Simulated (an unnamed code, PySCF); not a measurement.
# The cost of calculations on C5H9BFP

C5H9BFP (SMILES C#CC=CC(F)[BH2-][PH3+]) has 17 atoms, and is taken here as neutral and with spin multiplicity 1. An NMR calculation at the PBE0/pcSseg-1 level (188 basis functions) finished in PySCF.

Neighbour distances include: B–P 1.93 Å, C–F 1.43 Å, C–C 1.20 to 1.48 Å, B–C 1.66 Å. Single points, run with the unnamed code. Each run used 4 threads of an Arm Neoverse V1.

| Method | Basis | Energy (hartree) | Wall time | Notes |
| --- | --- | --- | --- | --- |
| r²SCAN-D4 | def2-SVP (161 functions) | −661.31836 | 3.0 s | no search from other starts |
| HF | STO-3G (53 functions) | −651.44158 | 0.26 s |  |

No cost ratio is given, since the runs differ in settings.

Neighbour distances include: B–P 1.93 Å, C–F 1.43 Å, C–C 1.20 to 1.48 Å, B–C 1.66 Å. NMR calculation with field gradients and fields on a grid, run with PySCF 2.14.0 (with in-house routines). Settings: pcSseg-1 (188 functions); density fitting; PBE0. Result: mean C shielding 78.0 ppm, mean H shielding 27.65 ppm, HOMO–LUMO gap 5.93 eV.

The r²SCAN-D4/def2-SVP run was launched with `dft run input.yaml --threads 4 --pin off --max-ram 7830MiB --events-out events.jsonl --progress --plain --runs-dir runs`.

Each time is the wall time of a single run on a host shared with other jobs, which makes it rough. The unnamed code was a development build of December 2026, and later builds may differ in speed. Unless noted, its times include a search for a lower state from other starts. Results belong to these settings; their convergence is not shown here.
